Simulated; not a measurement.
# InHO2: results and run times by method

The system is a crystal of composition InHO2. A relaxation of cell and atoms at the r²SCAN+rVV10 level (8 atoms, 8×8×8 k mesh) needed 36 s, on 4 threads of an Arm Neoverse V2.

Starting cell: 8 atoms, space group I-42d, edges of 5.364 Å, angles of 133°, 133° and 68.7°, 10.14 Å³ per atom. Relaxation of cell and atoms, computed with an electronic-structure code. Settings: plane waves to 500 eV with PAW; an 8×8×8 k mesh; no spin polarisation. r²SCAN+rVV10 took 36 s on 4 threads of an Arm Neoverse V2. Result: relaxed volume 10.13 Å³/atom, gap 0.64 eV.

Starting cell: 8 atoms, space group I-42d, edges of 5.266 Å, angles of 131.5°, 131.5° and 71.1°, 10.04 Å³ per atom. Relaxation of cell and atoms, computed with an electronic-structure code. Further output: fields on a grid. Settings: plane waves to 420 eV with PAW; an 8×8×8 k mesh; no spin polarisation. PBEsol took 45 s on 4 threads of an Arm Neoverse V2. Result: relaxed volume 10.14 Å³/atom, gap 0.20 eV.

The r²SCAN+rVV10 run was launched with `dft run input.yaml --threads 4 --pin off --max-ram 4608MiB --backend cpu --events-out ev --progress --plain --runs-dir out`.

Times are wall-clock times, each measured once on a host shared with other jobs, which makes it rough. The times of the program are those of a development build of December 2026. Gaps are read on the k mesh, which can miss the band edges. Results belong to these settings; their convergence is not shown here.
